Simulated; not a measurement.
# How long does r²SCAN take for SbOBr?

The system is a crystal of composition SbOBr. A relaxation of cell and atoms at the r²SCAN+rVV10 level (6 atoms, 6×6×4 k mesh) needed 84 s, on 2 threads of an AMD EPYC 7R13 (Zen 3). Every run below took under five minutes.

Starting cell: 6 atoms, space group Pmmn, edges of 3.835, 4.174 and 9.234 Å, angles of 90°, 24.64 Å³ per atom. Relaxation of cell and atoms, run with an electronic-structure code. Settings: plane waves to 500 eV with PAW; a 6×6×4 k mesh; no spin polarisation. r²SCAN+rVV10 took 84 s on 2 threads of an AMD EPYC 7R13 (Zen 3). Result: relaxed volume 24.09 Å³/atom, gap 1.72 eV.

Starting cell: 12 atoms, space group P1, edges of 7.776, 4.145 and 9.216 Å, angles of 89.9°, 91° and 89.3°, 24.75 Å³ per atom. Relaxation of cell and atoms, run with an electronic-structure code. Settings: plane waves to 420 eV with PAW; a 2×4×2 k mesh; no spin polarisation. PBEsol took 48 s on one NVIDIA H100 GPU and 2 threads of an AMD EPYC 7R13 (Zen 3). Result: relaxed volume 20.09 Å³/atom, gap 1.66 eV.

The r²SCAN+rVV10 run was launched with `dft run input.yaml --threads 2 --pin off --max-ram 20275MiB --backend cpu --events-out ev --progress --plain --runs-dir out`.

Each time is the wall time of a single run on a shared host, where other jobs can slow it. Other jobs may have used the GPU too. The program was a development build of December 2026, and later builds may differ in speed. Gaps are read on the k mesh, which can miss the band edges. Results belong to these settings; their convergence is not shown here.
